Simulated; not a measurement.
# SnP3 at 3 levels of theory: results, times and hardware

The system is a crystal of composition SnP3. A relaxation of cell and atoms at the r²SCAN level (8 atoms, 6×6×6 k mesh) took 27 s, on 2 threads of an AMD EPYC 9R45 (Zen 5).

Starting cell: 8 atoms, space group R-3m, edges of 5.516 Å, angles of 84°, 20.65 Å³ per atom. Relaxations of cell and atoms, computed with an electronic-structure code. Settings: a 6×6×6 k mesh; no spin polarisation. Each run used 2 threads of an AMD EPYC 9R45 (Zen 5).

| Method | Basis | Relaxed volume (Å³/atom) | Gap (eV) | Wall time |
| --- | --- | --- | --- | --- |
| PBE | PAW (an earlier set), 420 eV | 21.63 | none | 12 s |
| PBEsol | PAW (an earlier set), 420 eV | 20.22 | none | 16 s |
| r²SCAN | PAW (an earlier set), 500 eV | 21.27 | none | 27 s |

No ratio to PBE is drawn for r²SCAN, since the runs differ in settings.

The r²SCAN run was launched with `dft run input.yaml --threads 2 --pin off --max-ram 5632MiB --backend cpu --events-out ev --progress --plain --runs-dir out`.

Times are wall-clock times, each measured once on a shared host, where other jobs can slow it. The times of the program are those of a development build of December 2026. The results hold for the settings shown, and need not be converged.
